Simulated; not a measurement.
# What MP2 and CCSD(T) cost for C4H8GeSSi

C4H8GeSSi (SMILES [SiH3][S][GeH]1[CH]=CC=[CH]1) has 15 atoms, and is taken here as neutral and with spin multiplicity 3, which need not be its ground state. A run at the CCSD(T)/def2-SVP level (164 basis functions) needed 5.2 min, on 4 threads of an Arm Neoverse V1. Every run below took under ten minutes.

Neighbour distances include: Ge–S 2.27 Å, Ge–C 1.93 Å, Si–S 2.15 Å, C–C 1.38 to 1.46 Å. Single points, computed with an electronic-structure code. Settings: unrestricted. Each one ran with 4 threads of an Arm Neoverse V1.

| Method | Basis | Energy (hartree) | Correlation energy (hartree) | Wall time | Notes |
| --- | --- | --- | --- | --- | --- |
| MP2 | def2-TZVPP (368 functions) | −2919.14224 | −1.14423 | 92 s | 23 frozen orbitals |
| CCSD(T) | def2-SVP (164 functions) | −2918.37138 | −1.04920 | 5.2 min | 23 frozen orbitals |

No ratio is drawn from the two times, since the runs differ in settings.

The CCSD(T)/def2-SVP run was launched with `dft run input.yaml --threads 4 --pin off --max-ram 7830MiB --events-out events.jsonl --progress --plain --runs-dir runs`.

Times are wall-clock times, each measured once on a shared host, where other jobs can slow it. The times of the program are those of a development build of December 2026. Unless noted, its times include a search for a lower state from other starts. The results hold for the settings shown, and need not be converged.
